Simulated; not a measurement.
How long does CCSD(T) take for CH4ClFGaN?

CH4ClFGaN (SMILES C[NH][Ga]([F])[Cl]) has 9 atoms, and is taken here as neutral and with spin multiplicity 1. A run at the CCSD(T)/def2-TZVPP level (239 basis functions) needed 45 s, on 4 threads of an Intel Xeon 6975P-C (Granite Rapids). Every run below took under a minute.

Neighbour distances include: Ga–Cl 2.12 Å, Ga–F 1.75 Å, Ga–N 1.79 Å, C–N 1.45 Å. Single points, computed with an electronic-structure code. Each one ran with 4 threads of an Intel Xeon 6975P-C (Granite Rapids).

Method     Basis                       Energy (hartree)  Correlation energy (hartree)  HOMO–LUMO gap (eV)  Dipole (D)  Wall time  Notes
LDA        def2-TZVPP (239 functions)  −2574.40255       –                             3.96                –           0.70 s
revPBE-D4  def2-TZVPP (239 functions)  −2580.10198       –                             4.16                –           1.1 s
B97M-V     def2-TZVPP (239 functions)  −2579.84044       –                             4.58                –           3.8 s
r²SCAN-D4  def2-TZVPP (239 functions)  −2580.24261       –                             4.68                3.05        2.3 s      also forces
HSE06-D4   def2-TZVPP (239 functions)  −2579.75230       –                             5.62                –           1.9 s
PBE0-D4    def2-TZVPP (239 functions)  −2579.76990       –                             6.40                –           1.8 s
ωB97X-V    def2-TZVPP (239 functions)  −2580.06947       –                             10.95               –           3.8 s
PBE-QIDH   def2-TZVPP (239 functions)  −2579.32472       –                             –                   –           2.9 s      17 frozen orbitals
MP2        def2-QZVPP (450 functions)  −2578.47762       −1.36207                      –                   –           12 s       17 frozen orbitals
RPA@PBE    def2-TZVPP (239 functions)  −2578.60830       −1.63339                      –                   –           2.6 s      17 frozen orbitals
CCSD(T)    def2-TZVPP (239 functions)  −2578.16394       −1.11113                      –                   –           45 s       17 frozen orbitals

At the same numerical settings on the same kind of machine, PBE-QIDH/def2-TZVPP took about 2.6 times as long as revPBE-D4/def2-TZVPP, RPA@PBE/def2-TZVPP about 2.4 times and CCSD(T)/def2-TZVPP about 40 times. No ratio to revPBE-D4/def2-TZVPP is drawn for r²SCAN-D4/def2-TZVPP or MP2/def2-QZVPP, since the runs differ in settings.

The CCSD(T)/def2-TZVPP run was launched with:
    dft run in.yaml --threads 4 --pin off --events-out ev --progress --plain --max-ram 10444MiB

Each time is the wall time of a single run on a shared host, where other jobs can slow it. The program was a development build of December 2026, and later builds may differ in speed. Unless noted, its times include a search for a lower state from other starts. The results hold for the settings shown, and need not be converged.
